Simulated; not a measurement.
# What HF and r²SCAN cost for C3H5F2In

C3H5F2In (SMILES [F][In]([F])[CH]1CC1) has 11 atoms, and is taken here as neutral and with spin multiplicity 1. A run at the r²SCAN-D4/def2-SVP level (121 basis functions) needed 2.8 s, on 2 threads of an Arm Neoverse V1. Every run below took under ten seconds.

Neighbour distances: In–F 1.99 to 2.00 Å, In–C 2.24 Å, C–C 1.48 to 1.50 Å, C–H 1.08 Å. Single points, computed with an electronic-structure code. Each run used 2 threads of an Arm Neoverse V1.

| Method | Basis | Energy (hartree) | HOMO–LUMO gap (eV) | Wall time | Notes |
| --- | --- | --- | --- | --- | --- |
| r²SCAN-D4 | def2-SVP (121 functions) | −506.82369 | 4.46 | 2.8 s | no search from other starts; core potential |
| HF | STO-3G (57 functions) | −5994.03782 | – | 0.58 s |  |

No cost ratio is given, since the runs differ in settings.

The r²SCAN-D4/def2-SVP run was launched with `dft run input.yaml --threads 2 --pin off --max-ram 5220MiB --events-out events.jsonl --progress --plain --runs-dir runs`.

Times are wall-clock times, each measured once on a host shared with other jobs, which makes it rough. The program was a development build of December 2026, and later builds may differ in speed. Unless noted, its times include a search for a lower state from other starts. The results hold for the settings shown, and need not be converged.
